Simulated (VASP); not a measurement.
# What PBE and r²SCAN cost for KNaH2

The system is a crystal of composition KNaH2. A run at the r²SCAN level (4 atoms, 3×3×2 k mesh) needed 39 s in VASP, with 1 MPI rank on an Intel Xeon Platinum 8375C (Ice Lake).

Cell: 4 atoms, space group P4/mmm, edges of 3.783, 3.783 and 5.338 Å, angles of 90°, 19.10 Å³ per atom. Single points with forces, stress and fields on a grid, computed with VASP 6.6.1. Settings: no spin polarisation.

| Method | Basis | k mesh | Gap (eV) | Pressure (GPa) | Wall time | Hardware |
| --- | --- | --- | --- | --- | --- | --- |
| LDA | PAW (H, K_sv, Na_pv), 500 eV | 6×6×4 | 2.16 | −1.9 | 24 s | 1 MPI rank, AMD EPYC 7R13 (Zen 3) |
| PBE | PAW (H, K_sv, Na_pv), 500 eV | 10×10×6 | 2.50 | −0.2 | 44 s | 1 MPI rank, Intel Xeon Platinum 8488C (Sapphire Rapids) |
| r²SCAN | PAW (H, K_sv, Na_pv), 550 eV | 3×3×2 | 4.05 | −0.5 | 39 s | 1 MPI rank, Intel Xeon Platinum 8375C (Ice Lake) |

No ratio to PBE is drawn for r²SCAN, since the runs differ in hardware and settings. The time of r²SCAN includes a first step with PBE, which took 9.0 s. A busy host probably lengthened the run of LDA.

Each step of the r²SCAN run was launched with `mpirun -np 1 vasp_std > vasp.out`.

Each time is the wall time of a single run on a shared host, where other jobs can slow it. Gaps are read on the k mesh, which can miss the band edges. The results hold for the settings shown, and need not be converged.
